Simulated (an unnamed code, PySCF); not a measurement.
C7H7F: results and run times by method

C7H7F (SMILES C=CC1=C(F)CC=C1) has 15 atoms, and is taken here as neutral and with spin multiplicity 1. A run at the CCSD(T)/def2-SVP level (147 basis functions) needed 41 s in the unnamed code, on 4 threads of an Arm Neoverse V1.

Neighbour distances: C–F 1.33 Å, C–C 1.35 to 1.50 Å, C–H 1.09 to 1.11 Å. Single points, computed with the unnamed code. Hardware for each run: 4 threads of an Arm Neoverse V1.

Method   Basis                       Energy (hartree)  Correlation energy (hartree)  Wall time  Notes
MP2      def2-TZVPP (346 functions)  −370.02737        −1.35947                      11 s       8 frozen orbitals
CCSD(T)  def2-SVP (147 functions)    −369.45142        −1.20267                      41 s       8 frozen orbitals

No ratio is drawn from the two times, since the runs differ in settings.

Another geometry was used too. Neighbour distances: C–F 1.34 Å, C–C 1.33 to 1.49 Å, C–H 1.07 to 1.09 Å. NMR calculation with field gradients, run with PySCF 2.14.0 (with in-house routines). Settings: pcSseg-1 (171 functions); density fitting; PBE0. Result: mean C shielding 64.0 ppm, mean H shielding 26.34 ppm, HOMO–LUMO gap 5.21 eV.

Neighbour distances: C–F 1.34 Å, C–C 1.33 to 1.49 Å, C–H 1.07 to 1.09 Å. Single point, computed with the unnamed code. Settings: def2-SVP (147 functions); no search from other starts. r²SCAN-D4 took 2.0 s on 4 threads of an Arm Neoverse V1. Result: energy −370.26014 hartree.

The CCSD(T)/def2-SVP run was launched with:
    dft run input.yaml --threads 4 --pin off --max-ram 7830MiB --events-out events.jsonl --progress --plain --runs-dir runs

Each time is the wall time of a single run on a shared host, where other jobs can slow it. The times of the unnamed code are those of a development build of December 2026. Unless noted, its times include a search for a lower state from other starts. Results belong to these settings; their convergence is not shown here.
